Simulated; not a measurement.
# What PBE and r²SCAN cost for CaGe2N3

The system is a crystal of composition CaGe2N3. A run at the r²SCAN level (6 atoms, 12×12×12 k mesh) needed 32 s, on 1 thread of an Intel Xeon Platinum 8488C (Sapphire Rapids). Every run below took under five minutes.

Cell: 6 atoms, space group I4/mmm, edges of 5.692 Å, angles of 139.8°, 139.8° and 58.2°, 12.69 Å³ per atom. Single points with forces and stress, computed with an electronic-structure code. Settings: a 12×12×12 k mesh; no spin polarisation. Each one ran with 1 thread of an Intel Xeon Platinum 8488C (Sapphire Rapids).
- PBE (plane waves to 420 eV with PAW; also bands on a path, DOS, Bader charges, populations and fields on a grid): 93 s; no gap, pressure 0.0 GPa, largest force 0.000 eV/Å
- r²SCAN (plane waves to 500 eV with PAW): 32 s; no gap, pressure −5.0 GPa, largest force 0.039 eV/Å

No cost ratio is given, since the runs differ in settings.

The r²SCAN run was launched with `dft run input.yaml --threads 1 --pin off --max-ram 2560MiB --backend cpu --events-out ev --progress --plain --runs-dir out`.

Times are wall-clock times, each measured once on a shared host, where other jobs can slow it. The program was a development build of December 2026, and later builds may differ in speed. The results hold for the settings shown, and need not be converged.
